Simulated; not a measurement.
What PBEsol and HSE06 cost for Zn8GaAl15O32

The system is a periodic cell of composition Zn8GaAl15O32. A run at the HSE06 level (56 atoms, 1×1×1 k mesh) needed 64 s, on 7 threads of an Arm Neoverse V2.

Cell: 56 atoms, space group R-3m, edges of 8.107 Å, angles of 90°, 9.51 Å³ per atom. Single point with forces, populations and analysis of states, computed with an electronic-structure code. Settings: plane waves to 420 eV with PAW; a 1×1×1 k mesh; no spin polarisation. HSE06 took 64 s on 7 threads of an Arm Neoverse V2. Result: gap 5.86 eV, largest force 0.240 eV/Å.

Starting cell: 56 atoms, space group P1, edges of 8.106 Å, angles of 90°, 9.51 Å³ per atom. Relaxation of the atoms and part of the cell, run with an electronic-structure code. Further output: populations. Settings: plane waves to 420 eV with PAW; a 1×1×1 shifted k mesh; no spin polarisation; symmetry off. PBEsol took 19 s on 7 threads of an Arm Neoverse V2. Result: relaxed volume 9.51 Å³/atom, gap 4.91 eV.

The HSE06 run was launched with:
    dft run in.yaml --threads 7 --pin off --max-ram 13300MiB --runs-dir r --events-out ev --progress --plain

Times are wall-clock times, each measured once on a host shared with other jobs, which makes it rough. The program was a development build of December 2026, and later builds may differ in speed. Gaps are read on the k mesh, which can miss the band edges. The 1×1×1 mesh is coarse, and a denser one would cost more. The results hold for the settings shown, and need not be converged.
